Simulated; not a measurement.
# How long does r²SCAN take for BeVRu2?

The system is a crystal of composition BeVRu2. A relaxation of cell and atoms at the r²SCAN level (4 atoms, 14×14×14 k mesh) took 81 s, on 1 thread of an Arm Neoverse V1. Every run below took under five minutes.

Starting cell: 4 atoms, space group Fm-3m, edges of 4.099 Å, angles of 60°, 12.17 Å³ per atom. Relaxations of cell and atoms, run with an electronic-structure code. Settings: a 14×14×14 k mesh; no spin polarisation.
- PBE (plane waves to 420 eV with PAW): 50 s on 1 thread of an Arm Neoverse N1; relaxed volume 12.32 Å³/atom, no gap
- r²SCAN (plane waves to 500 eV with PAW): 81 s on 1 thread of an Arm Neoverse V1; relaxed volume 12.11 Å³/atom, no gap

No ratio is drawn from the two times, since the runs differ in hardware and settings.

The r²SCAN run was launched with `dft run input.yaml --threads 1 --pin off --max-ram 2560MiB --backend cpu --events-out ev --progress --plain --runs-dir out`.

Each time is the wall time of a single run on a shared host, where other jobs can slow it. The times of the program are those of a development build of December 2026. Results belong to these settings; their convergence is not shown here.
